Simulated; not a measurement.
HgI2 at 3 levels of theory: results, times and hardware

HgI2 has 3 atoms, and is taken here with a charge of −1 and with spin multiplicity 2. A run at the PBE0-D4/def2-TZVPD level (164 basis functions) took 6.0 s, on 4 threads of an Arm Neoverse V1, building on an earlier run. Every run below took under ten seconds.

Neighbour distances: Hg–I 2.58 Å. Single points, computed with an electronic-structure code. Settings: def2-TZVPD (164 functions); unrestricted; no search from other starts; core potential; started from an earlier run. Each run used 4 threads of an Arm Neoverse V1.

Method     Energy (hartree)  Wall time
PBE-D4     −749.05844        4.3 s
r²SCAN-D4  −749.34464        8.0 s
PBE0-D4    −749.07005        6.0 s

No ratio to PBE-D4 is drawn for r²SCAN-D4 or PBE0-D4, because of a start from an earlier run. The highest filled level lies above zero in at least one run, where the extra charge is then held only by the finite basis.

The PBE0-D4 run was launched with:
    dft run in.yaml --threads 4 --pin off --events-out ev --progress --plain --max-ram 3916MiB

Times are wall-clock times, each measured once on a host shared with other jobs, which makes it rough. The program was a development build of December 2026, and later builds may differ in speed. Results belong to these settings; their convergence is not shown here.
